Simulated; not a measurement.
How long does CCSD(T) take for CH2ClSi?

CH2ClSi has 5 atoms, and is taken here with a charge of +1 and with spin multiplicity 1. A run at the CCSD(T)/def2-TZVPP level (143 basis functions) finished in 12 s, on 2 threads of an Arm Neoverse V1. Every run below took under a minute.

Neighbour distances: C–Cl 1.55 Å, Si–H 1.50 Å. No bond of normal length joins SiH2 and CCl, which come within 3.11 Å. Single points, computed with an electronic-structure code. Settings: def2-TZVPP (143 functions). Each run used 2 threads of an Arm Neoverse V1.

Method     Energy (hartree)  Correlation energy (hartree)  HOMO–LUMO gap (eV)  Wall time  Notes
PBE-D4     −788.10921        –                             –                   2.0 s
r²SCAN-D4  −788.39985        –                             –                   3.4 s
B3LYP-D4   −788.52956        –                             –                   1.8 s
PBE0-D4    −788.15694        –                             2.59                1.7 s
ωB97M-V    −788.41855        –                             –                   5.5 s
CCSD(T)    −787.46125        −0.49594                      –                   12 s       11 frozen orbitals

With matching settings and hardware, r²SCAN-D4 took about 1.6 times as long as PBE-D4, ωB97M-V about 2.7 times and CCSD(T) about 5.9 times.

The CCSD(T) run was launched with:
    dft run in.yaml --threads 2 --pin off --events-out ev --progress --plain --max-ram 4352MiB

Each time is the wall time of a single run on a host shared with other jobs, which makes it rough. The program was a development build of December 2026, and later builds may differ in speed. Unless noted, its times include a search for a lower state from other starts. Results belong to these settings; their convergence is not shown here.
